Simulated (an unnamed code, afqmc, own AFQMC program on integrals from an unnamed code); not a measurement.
Timings for CH3Au: PBE, CCSD(T) and more

CH3Au has 5 atoms, and is taken here as neutral and with spin multiplicity 3, which need not be its ground state. A run at the CCSD(T)/def2-QZVPP level (235 basis functions) needed 28 s in the unnamed code, on one NVIDIA H100 GPU and 1 thread of an AMD EPYC 7R13 (Zen 3).

Neighbour distances: C–H 1.09 Å. No bond of normal length joins CH3 and Au, which come within 4.19 Å. Single points, computed with the unnamed code. Settings: unrestricted; core potential.

Method   Basis                       Energy (hartree)  Correlation energy (hartree)  Wall time  Hardware                                           Notes
PBE      def2-TZVP (89 functions)    −175.53443        –                             3.3 s      1 thread, AMD EPYC 7R13 (Zen 3)
r²SCAN   def2-TZVP (89 functions)    −175.58704        –                             6.5 s      1 thread, AMD EPYC 7R13 (Zen 3)
B3LYP    def2-TZVP (89 functions)    −175.61880        –                             2.4 s      1 thread, AMD EPYC 7R13 (Zen 3)
PBE0     def2-TZVP (89 functions)    −175.50120        –                             2.1 s      1 thread, AMD EPYC 7R13 (Zen 3)
ωB97M-V  def2-TZVP (89 functions)    −175.43575        –                             8.5 s      1 thread, AMD EPYC 7R13 (Zen 3)
B2PLYP   def2-TZVP (89 functions)    −175.28388        –                             3.3 s      1 thread, AMD EPYC 7R13 (Zen 3)                    5 frozen orbitals
CCSD(T)  def2-QZVPP (235 functions)  −174.94034        −0.57094                      28 s       1 × NVIDIA H100 + 1 thread, AMD EPYC 7R13 (Zen 3)  5 frozen orbitals

No ratio to PBE/def2-TZVP is drawn for the higher levels, because of different hardware or settings or searches for a lower state.

The geometry is the same as above. Single point, run with afqmc (an in-house AFQMC program). Settings: def2-TZVP (89 functions); unrestricted; 18 correlated electrons; integrals made beforehand; AFQMC/CISD (phaseless, with the CISD trial state; statistical error 0.25 millihartree) on one NVIDIA H100 GPU and 2 threads of an AMD EPYC 7R13 (Zen 3). Result: energy −174.81370 hartree.

The CCSD(T)/def2-QZVPP run was launched with:
    dft run in.yaml --threads 1 --pin off --events-out ev --progress --plain --max-ram 24576MiB --backend cuda --devices 0, --max-vram 18GiB

Times are wall-clock times, each measured once on a host shared with other jobs, which makes it rough. Other jobs may have used the GPU too. The times of the unnamed code are those of a development build of December 2026. Unless noted, its times include a search for a lower state from other starts. The results hold for the settings shown, and need not be converged.
